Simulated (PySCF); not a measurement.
# The cost of calculations on C4H10GeO

C4H10GeO (SMILES C1CO[CH2][GeH2][CH2]1) has 16 atoms, and is taken here as neutral and with spin multiplicity 1. A run at the PBE0/pcSseg-1 level (176 basis functions) took 5.6 s in PySCF, on 1 thread of an AMD EPYC 9R45 (Zen 5). Every run below took under ten seconds.

Neighbour distances include: Ge–C 1.99 Å, C–O 1.41 to 1.42 Å, C–C 1.53 Å, Ge–H 1.51 Å. Single points, computed with PySCF 2.14.0 (with in-house routines). Settings: pcSseg-1 (176 functions); density fitting. Each run used 1 thread of an AMD EPYC 9R45 (Zen 5).
- CAM-B3LYP: 6.7 s; energy −2310.40303 hartree, HOMO–LUMO gap 10.40 eV, dipole 1.50 D
- PBE0: 5.6 s; energy −2309.85765 hartree, HOMO–LUMO gap 8.09 eV, dipole 1.45 D

Each time is the wall time of a single run on a shared host, where other jobs can slow it. Results belong to these settings; their convergence is not shown here.
